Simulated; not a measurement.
# Timings for Si7F2: PBE, CCSD(T) and more

Si7F2 has 9 atoms, and is taken here as neutral and with spin multiplicity 1. A run at the CCSD(T)/def2-SVP level (154 basis functions) needed 20 s, on 4 threads of an AMD EPYC 7B13 (Zen 3), building on an earlier run.

Neighbour distances: Si–Si 2.27 to 2.62 Å, Si–F 1.65 Å. Single points, computed with an electronic-structure code. Settings: no search from other starts; started from an earlier run. Each run used 4 threads of an AMD EPYC 7B13 (Zen 3).
- BLYP-D4 (def2-TZVP, 321 functions): 4.3 s; energy −2226.35790 hartree, HOMO–LUMO gap 1.73 eV
- PBE-D4 (def2-TZVP, 321 functions; also forces): 6.5 s; energy −2225.16978 hartree, HOMO–LUMO gap 1.76 eV, dipole 1.20 D
- r²SCAN-D4 (def2-TZVP, 321 functions): 9.5 s; energy −2226.07551 hartree, HOMO–LUMO gap 1.93 eV
- PBE0-D4 (def2-TZVP, 321 functions): 15 s; energy −2225.31252 hartree, HOMO–LUMO gap 3.06 eV
- ωB97M-V (def2-TZVP, 321 functions): 22 s; energy −2226.13618 hartree, HOMO–LUMO gap 6.33 eV
- CCSD(T) (def2-SVP, 154 functions; 37 frozen orbitals): 20 s; energy −2221.62054 hartree, correlation energy −1.11144 hartree

No ratio to PBE-D4/def2-TZVP is drawn for the higher levels, since the runs differ in settings.

The CCSD(T)/def2-SVP run was launched with `dft run in.yaml --threads 4 --pin off --events-out ev --progress --plain --max-ram 4787MiB`.

Times are wall-clock times, each measured once on a host shared with other jobs, which makes it rough. The program was a development build of December 2026, and later builds may differ in speed. The results hold for the settings shown, and need not be converged.
